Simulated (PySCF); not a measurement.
# Timings for Bi3: PBE, M06-L and more

Bi3 has 3 atoms, and is taken here with a charge of +3 and with spin multiplicity 3, which need not be its ground state. A run at the M06-L level (78 basis functions) needed 8.3 s in PySCF, on 2 threads of an Arm Neoverse V1, building on an earlier run. Every run below took under ten seconds.

Neighbour distances: Bi–Bi 3.08 to 3.55 Å. Single points with forces, run with PySCF 2.14.0. Settings: Bi def2-SVP with ECP60 (78 functions); unrestricted; density fitting; started from an earlier run. Each one ran with 2 threads of an Arm Neoverse V1.

| Method | Energy (hartree) | Wall time |
| --- | --- | --- |
| BLYP | −642.57198 | 6.7 s |
| PBE | −642.72499 | 6.4 s |
| M06-L | −643.02896 | 8.3 s |
| TPSS | −642.44631 | 9.1 s |

No ratio to PBE is drawn for M06-L or TPSS, because of a start from an earlier run.

The M06-L run was launched with `OMP_NUM_THREADS=2 python run.py`.

Times are wall-clock times, each measured once on a host shared with other jobs, which makes it rough. Results belong to these settings; their convergence is not shown here.
